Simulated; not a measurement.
# C2H7NZn at 2 levels of theory: results, times and hardware

C2H7NZn has 11 atoms, and is taken here as neutral and with spin multiplicity 3, which need not be its ground state. A run at the r²SCAN-D4/def2-SVP level (108 basis functions) needed 5.1 s, on 2 threads of an Arm Neoverse V1.

Neighbour distances: Zn–C 2.01 to 2.12 Å, C–N 1.42 Å, N–H 1.01 Å, C–H 1.08 to 1.09 Å. No bond of normal length joins C2H6NZn and H, which come within 2.03 Å. Single points, computed with an electronic-structure code. Settings: unrestricted. Hardware for each run: 2 threads of an Arm Neoverse V1.
- r²SCAN-D4 (def2-SVP, 108 functions; no search from other starts): 5.1 s; energy −1913.91239 hartree
- HF (STO-3G, 40 functions): 9.3 s; energy −1889.86821 hartree

No ratio is drawn from the two times, since the runs differ in settings. ⟨S²⟩ of the unrestricted determinant reaches 3.91, against 2.00 for a pure spin state.

The r²SCAN-D4/def2-SVP run was launched with `dft run input.yaml --threads 2 --pin off --max-ram 5220MiB --events-out events.jsonl --progress --plain --runs-dir runs`.

Each time is the wall time of a single run on a shared host, where other jobs can slow it. The program was a development build of December 2026, and later builds may differ in speed. Unless noted, its times include a search for a lower state from other starts. Results belong to these settings; their convergence is not shown here.
